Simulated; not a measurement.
Timings for GaP3: PBEsol and r²SCAN

The system is a crystal of composition GaP3. A relaxation of cell and atoms at the r²SCAN level (16 atoms, 6×6×6 k mesh) finished in 5.9 min, on 2 threads of an AMD EPYC (Zen 3). Every run below took under ten minutes.

Starting cell: 16 atoms, space group R-3m, edges of 7.136, 7.136 and 7.682 Å, angles of 62.3°, 62.3° and 60°, 17.87 Å³ per atom. Relaxation of cell and atoms, computed with an electronic-structure code. Settings: plane waves to 500 eV with PAW; a 6×6×6 k mesh; no spin polarisation. r²SCAN took 5.9 min on 2 threads of an AMD EPYC (Zen 3). Result: relaxed volume 17.84 Å³/atom, no gap.

Starting cell: 8 atoms, space group R-3m, edges of 5.148 Å, angles of 86.9°, 16.98 Å³ per atom. Relaxation of cell and atoms, run with an electronic-structure code. Further output: fields on a grid. Settings: plane waves to 420 eV with PAW; a 6×6×6 k mesh; no spin polarisation. PBEsol took 19 s on 2 threads of an Arm Neoverse V1. Result: relaxed volume 16.98 Å³/atom, no gap.

The r²SCAN run was launched with:
    dft run input.yaml --threads 2 --pin off --max-ram 5120MiB --backend cpu --events-out ev --progress --plain --runs-dir out

Each time is the wall time of a single run on a host shared with other jobs, which makes it rough. The times of the program are those of a development build of December 2026. The results hold for the settings shown, and need not be converged.
